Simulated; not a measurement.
# The cost of calculations on CH5O3Y

CH5O3Y has 10 atoms, and is taken here as neutral and with spin multiplicity 1. A run at the r²SCAN-D4/def2-SVP level (112 basis functions) finished in 2.8 s, on 2 threads of an Arm Neoverse V2. Every run below took under ten seconds.

Neighbour distances include: Y–O 2.25 to 2.72 Å, Y–C 2.69 Å, C–O 1.29 to 1.32 Å, Y–H 1.76 to 2.54 Å. Single points, computed with an electronic-structure code. Each run used 2 threads of an Arm Neoverse V2.
- r²SCAN-D4 (def2-SVP, 112 functions; no search from other starts; core potential): 2.8 s; energy −304.70468 hartree, HOMO–LUMO gap 2.90 eV
- HF (STO-3G, 52 functions): 0.40 s; energy −3559.23729 hartree

No ratio is drawn from the two times, since the runs differ in settings.

The r²SCAN-D4/def2-SVP run was launched with `dft run input.yaml --threads 2 --pin off --max-ram 5220MiB --events-out events.jsonl --progress --plain --runs-dir runs`.

Times are wall-clock times, each measured once on a host shared with other jobs, which makes it rough. The times of the program are those of a development build of December 2026. Unless noted, its times include a search for a lower state from other starts. The results hold for the settings shown, and need not be converged.
